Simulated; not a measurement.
# What BHLYP and B3LYP cost for C3H7B

C3H7B (SMILES B=C(C)C) has 11 atoms, and is taken here as neutral and with spin multiplicity 1. A geometry optimisation at the B3LYP/def2-SVP level (91 basis functions) finished in 53 s, on 1 thread of an Intel Xeon at 2.5 GHz (Skylake/Cascade Lake). Every run below took under a minute.

Neighbour distances at the start: C–C 1.51 Å, B–C 1.39 Å, C–H 1.09 Å, B–H 1.15 Å. Geometry optimisations, run with an electronic-structure code.

| Method | Basis | Energy (hartree) | Dipole (D) | Wall time | Hardware |
| --- | --- | --- | --- | --- | --- |
| B3LYP | def2-SVP (91 functions) | −143.21019 | 0.03 | 53 s | 1 thread, Intel Xeon at 2.5 GHz (Skylake/Cascade Lake) |
| BHLYP-D4 | def2-SVPD (136 functions) | −143.12389 | 0.21 | 28 s | 2 threads, Intel Xeon Platinum 8259CL (Cascade Lake) |

No cost ratio is given, since the runs differ in hardware and settings.

The B3LYP/def2-SVP run was launched with `dft run input.yaml --threads 1 --pin off --max-ram 2048MiB --backend cpu --events-out ev --progress --plain --runs-dir out`.

Times are wall-clock times, each measured once on a shared host, where other jobs can slow it. The program was a development build of December 2026, and later builds may differ in speed. Unless noted, its times include a search for a lower state from other starts. Results belong to these settings; their convergence is not shown here.
